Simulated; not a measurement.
Al4N at 2 levels of theory: results, times and hardware

The system is a crystal of composition Al4N. A run at the r²SCAN level (10 atoms, 8×8×8 k mesh) needed 28 s, on 1 thread of an Arm Neoverse V2. Every run below took under five minutes.

Cell: 10 atoms, space group Fd-3m, edges of 5.956 Å, angles of 120°, 120° and 90°, 14.94 Å³ per atom. Single points with forces and stress, computed with an electronic-structure code. Settings: an 8×8×8 k mesh; no spin polarisation. Each one ran with 1 thread of an Arm Neoverse V2.

Method  Basis        Gap (eV)  Pressure (GPa)  Largest force (eV/Å)  Wall time  Notes
PBE     PAW, 420 eV  none      0.0             0.000                 4.1 min    also bands on a path, DOS, Bader charges, populations and fields on a grid
r²SCAN  PAW, 500 eV  none      −2.8            0.176                 28 s

No cost ratio is given, since the runs differ in settings.

The r²SCAN run was launched with:
    dft run input.yaml --threads 1 --pin off --max-ram 2560MiB --backend cpu --events-out ev --progress --plain --runs-dir out

Times are wall-clock times, each measured once on a host shared with other jobs, which makes it rough. The times of the program are those of a development build of December 2026. The results hold for the settings shown, and need not be converged.
